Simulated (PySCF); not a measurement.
# How long does ωB97X take for GeF5?

GeF5 (SMILES [F][Ge-]([F])([F])([F])[F]) has 6 atoms, and is taken here with a charge of −1 and with spin multiplicity 1. A run at the ωB97X-D3(BJ)/ma-def2-TZVP level (227 basis functions) took 11 s in PySCF, on 1 thread of an Arm Neoverse V1. Every run below took under a minute.

Neighbour distances: Ge–F 1.76 to 1.79 Å. Single points, run with PySCF 2.14.0 (with in-house routines). Settings: density fitting. Each one ran with 1 thread of an Arm Neoverse V1.

| Method | Basis | Energy (hartree) | HOMO–LUMO gap (eV) | Wall time |
| --- | --- | --- | --- | --- |
| BP86 | ma-def2-TZVP (227 functions) | −2576.99445 | 6.38 | 19 s |
| B97-2 | cc-pVDZ (97 functions) | −2576.84286 | 9.55 | 3.0 s |
| ωB97X-D3(BJ) | ma-def2-TZVP (227 functions) | −2576.71558 | 13.06 | 11 s |

With matching settings and hardware, ωB97X-D3(BJ)/ma-def2-TZVP took about 0.57 times as long as BP86/ma-def2-TZVP. A ratio under one can come from fewer iterations or a quieter host. No ratio to BP86/ma-def2-TZVP is drawn for B97-2/cc-pVDZ, since the runs differ in settings.

Times are wall-clock times, each measured once on a shared host, where other jobs can slow it. Results belong to these settings; their convergence is not shown here.
